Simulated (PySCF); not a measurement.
# Timings for C10H13N: B97-2 and PBE0

C10H13N (SMILES c1ccc(N2CCCC2)cc1) has 24 atoms, and is taken here as neutral and with spin multiplicity 1. An NMR calculation at the PBE0/pcSseg-1 level (252 basis functions) needed 29 s in PySCF, on 2 threads of an Intel Xeon 6975P-C (Granite Rapids).

Neighbour distances: C–N 1.37 to 1.45 Å, C–C 1.39 to 1.53 Å, C–H 1.09 to 1.11 Å. NMR calculations, run with PySCF 2.14.0 (with in-house routines). Settings: pcSseg-1 (252 functions); density fitting. Each run used 2 threads of an Intel Xeon 6975P-C (Granite Rapids).

| Method | Mean C shielding (ppm) | Mean H shielding (ppm) | HOMO–LUMO gap (eV) | Wall time | Notes |
| --- | --- | --- | --- | --- | --- |
| B97-2 | 93.3 | 27.23 | 5.25 | 22 s |  |
| PBE0 | 92.4 | 27.09 | 5.51 | 29 s | also field gradients and fields on a grid |

No ratio is drawn from the two times, since the runs differ in settings.

Times are wall-clock times, each measured once on a shared host, where other jobs can slow it. The results hold for the settings shown, and need not be converged.
